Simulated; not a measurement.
# Timings for CH5AlBFOS: BLYP, CCSD(T) and more

CH5AlBFOS has 11 atoms, and is taken here as neutral and with spin multiplicity 1. A run at the CCSD(T)/def2-TZVPP level (278 basis functions) took 2.3 min, on 4 threads of an Intel Xeon Platinum 8375C (Ice Lake).

Neighbour distances include: Al–S 2.52 Å, C–S 1.88 Å, B–S 1.83 Å, Al–C 1.98 Å. Single points, run with an electronic-structure code. Each one ran with 4 threads of an Intel Xeon Platinum 8375C (Ice Lake).

| Method | Basis | Energy (hartree) | Correlation energy (hartree) | HOMO–LUMO gap (eV) | Dipole (D) | Wall time | Notes |
| --- | --- | --- | --- | --- | --- | --- | --- |
| BLYP-D4 | def2-TZVPP (278 functions) | −881.78766 | – | 4.25 | – | 2.2 s |  |
| revPBE-D4 | def2-TZVPP (278 functions) | −881.64232 | – | 4.26 | – | 2.1 s |  |
| B97M-V | def2-TZVPP (278 functions) | −881.61879 | – | 4.83 | – | 7.5 s |  |
| r²SCAN-D4 | def2-TZVPP (278 functions) | −881.65032 | – | 4.77 | 1.49 | 4.2 s | also forces |
| HSE06-D4 | def2-TZVPP (278 functions) | −881.28851 | – | 5.59 | – | 3.6 s |  |
| LC-ωPBE | def2-TZVPP (278 functions) | −881.47327 | – | 11.11 | – | 2.8 s |  |
| PBE0-D4 | def2-TZVPP (278 functions) | −881.31378 | – | 6.36 | – | 3.2 s |  |
| B2PLYP | def2-TZVPP (278 functions) | −881.41090 | – | – | – | 6.0 s | 14 frozen orbitals |
| MP2 | def2-QZVPP (518 functions) | −880.50150 | −1.09526 | – | – | 21 s | 14 frozen orbitals |
| RPA@PBE | def2-TZVPP (278 functions) | −880.95001 | −1.65199 | – | – | 5.5 s | 14 frozen orbitals |
| CCSD(T) | def2-TZVPP (278 functions) | −880.47526 | −1.09828 | – | – | 2.3 min | 14 frozen orbitals |

With matching settings and hardware, B2PLYP/def2-TZVPP took about 2.7 times as long as BLYP-D4/def2-TZVPP, RPA@PBE/def2-TZVPP about 2.5 times and CCSD(T)/def2-TZVPP about 62 times. No ratio to BLYP-D4/def2-TZVPP is drawn for r²SCAN-D4/def2-TZVPP or MP2/def2-QZVPP, since the runs differ in settings.

The CCSD(T)/def2-TZVPP run was launched with `dft run in.yaml --threads 4 --pin off --events-out ev --progress --plain --max-ram 10444MiB`.

Each time is the wall time of a single run on a shared host, where other jobs can slow it. The times of the program are those of a development build of December 2026. Unless noted, its times include a search for a lower state from other starts. Results belong to these settings; their convergence is not shown here.
